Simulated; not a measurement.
# C4H9GeOP: results and run times by method

C4H9GeOP (SMILES [PH2][GeH]1[CH]=CCC[O]1) has 16 atoms, and is taken here as neutral and with spin multiplicity 1. A run at the CCSD(T)/def2-SVP level (165 basis functions) finished in 74 s, on 4 threads of an Arm Neoverse V1. Every run below took under five minutes.

Neighbour distances include: Ge–P 2.35 Å, Ge–O 1.80 Å, Ge–C 1.94 Å, C–O 1.41 Å. Single points, computed with an electronic-structure code. Hardware for each run: 4 threads of an Arm Neoverse V1.
- MP2 (def2-TZVPP, 371 functions; 19 frozen orbitals): 17 s; energy −2649.08362 hartree, correlation energy −1.30114 hartree
- CCSD(T) (def2-SVP, 165 functions; 19 frozen orbitals): 74 s; energy −2648.30766 hartree, correlation energy −1.17292 hartree

No cost ratio is given, since the runs differ in settings.

Another geometry was used too. Neighbour distances include: Ge–P 2.31 Å, Ge–O 1.79 Å, Ge–C 1.96 Å, C–O 1.41 Å. Single point, run with an electronic-structure code. Settings: def2-SVP (165 functions); no search from other starts. r²SCAN-D4 took 3.3 s on 4 threads of an Arm Neoverse V1. Result: energy −2650.71285 hartree.

The CCSD(T)/def2-SVP run was launched with `dft run input.yaml --threads 4 --pin off --max-ram 7830MiB --events-out events.jsonl --progress --plain --runs-dir runs`.

Each time is the wall time of a single run on a shared host, where other jobs can slow it. The times of the program are those of a development build of December 2026. Unless noted, its times include a search for a lower state from other starts. Results belong to these settings; their convergence is not shown here.
